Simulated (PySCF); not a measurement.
# C14H13NO2 at 3 levels of theory: results, times and hardware

C14H13NO2 (SMILES Nc1ccccc1C(=O)OCc1ccccc1) has 30 atoms, and is taken here as neutral and with spin multiplicity 1. An NMR calculation at the B3LYP/pcSseg-1 level (354 basis functions) finished in 7.9 min in PySCF, on 1 thread of an Intel Xeon Platinum 8259CL (Cascade Lake).

Neighbour distances include: C–O 1.22 to 1.43 Å, C–N 1.35 Å, C–C 1.37 to 1.51 Å, N–H 1.00 to 1.01 Å. NMR calculations, run with PySCF 2.14.0 (with in-house routines). Settings: pcSseg-1 (354 functions); density fitting. Each one ran with 1 thread of an Intel Xeon Platinum 8259CL (Cascade Lake).
- PBE: 11 min; mean C shielding 53.2 ppm, mean H shielding 24.66 ppm, HOMO–LUMO gap 3.04 eV
- B3LYP: 7.9 min; mean C shielding 49.5 ppm, mean H shielding 24.86 ppm, HOMO–LUMO gap 4.47 eV
- PBE0: 7.5 min; mean C shielding 55.2 ppm, mean H shielding 24.63 ppm, HOMO–LUMO gap 4.85 eV

No ratio to PBE is drawn for B3LYP or PBE0, because of possibly different loads on the hosts. A busy host probably lengthened the runs of PBE, B3LYP and PBE0.

Times are wall-clock times, each measured once on a shared host, where other jobs can slow it. The results hold for the settings shown, and need not be converged.
